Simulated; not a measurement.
# What r²SCAN and HSE06 cost for Si26C28

The system is a supercell of composition Si26C28 with a charge of +1 per cell. A run at the HSE06 level (54 atoms, 1×1×1 shifted k mesh) took 70 s, on 8 threads of an Intel Xeon Platinum 8375C (Ice Lake), building on an earlier run.

Cell: 54 atoms, edges of 9.291 Å, angles of 60°, 10.50 Å³ per atom. Single points with forces, computed with an electronic-structure code. Settings: spin-polarised; total moment held. Each run used 8 threads of an Intel Xeon Platinum 8375C (Ice Lake).

| Method | Basis | k mesh | Gap (eV) | Largest force (eV/Å) | Net moment (μB) | Wall time | Notes |
| --- | --- | --- | --- | --- | --- | --- | --- |
| r²SCAN | PAW (an earlier set), 500 eV | 2×2×2 shifted | none | 0.293 | 1.00 | 31 s |  |
| HSE06 | PAW (an earlier set), 420 eV | 1×1×1 shifted | – | 0.290 | – | 70 s | started from an earlier run; also populations, field gradients and analysis of states |

No cost ratio is given, since the runs differ in settings. At one k point in this cell, the results of HSE06 may be off.

The HSE06 run was launched with `dft run input.yaml --threads 8 --pin off --max-ram 18841MiB --backend cpu --events-out ev --progress --plain --runs-dir out`.

Each time is the wall time of a single run on a host shared with other jobs, which makes it rough. The program was a development build of December 2026, and later builds may differ in speed. With spin, its times can include a search for a lower state. The 1×1×1 mesh is coarse, and a denser one would cost more. Results belong to these settings; their convergence is not shown here.
